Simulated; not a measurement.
# The cost of calculations on Hg2TeO

The system is a crystal of composition Hg2TeO. A run at the HSE06 level (4 atoms, 4×4×4 k mesh) needed 66 s, on 4 threads of an Arm Neoverse N1.

Cell: 4 atoms, space group R3m, edges of 7.492 Å, angles of 31.4°, 25.39 Å³ per atom. Single points with forces and stress, computed with an electronic-structure code. Settings: no spin polarisation.
- PBE (plane waves to 420 eV with PAW; 8×8×8 mesh; also bands on a path): 16 s on 2 threads of an Arm Neoverse V1; no gap, pressure 2.1 GPa, largest force 0.122 eV/Å
- r²SCAN (plane waves to 500 eV with PAW; 6×6×6 mesh): 15 s on 4 threads of an Arm Neoverse N1; no gap, pressure 0.0 GPa, largest force 0.001 eV/Å
- HSE06 (plane waves to 420 eV with PAW; 4×4×4 mesh): 66 s on 4 threads of an Arm Neoverse N1; no gap, pressure −0.2 GPa, largest force 0.127 eV/Å

No ratio to PBE is drawn for r²SCAN or HSE06, since the runs differ in hardware and settings.

Starting cell: 4 atoms, space group R3m, edges of 7.574 Å, angles of 31.6°, 26.51 Å³ per atom. Relaxation of cell and atoms, run with an electronic-structure code. Settings: plane waves to 500 eV with PAW; a 6×6×6 k mesh; no spin polarisation. r²SCAN took 99 s on 2 threads of an Arm Neoverse V1. Result: relaxed volume 25.39 Å³/atom, no gap.

The HSE06 run was launched with `dft run input.yaml --threads 4 --pin off --max-ram 3686MiB --backend cpu --events-out ev --progress --plain --runs-dir out`.

Each time is the wall time of a single run on a shared host, where other jobs can slow it. The program was a development build of December 2026, and later builds may differ in speed. The 4×4×4 mesh is coarse, and a denser one would cost more. The results hold for the settings shown, and need not be converged.
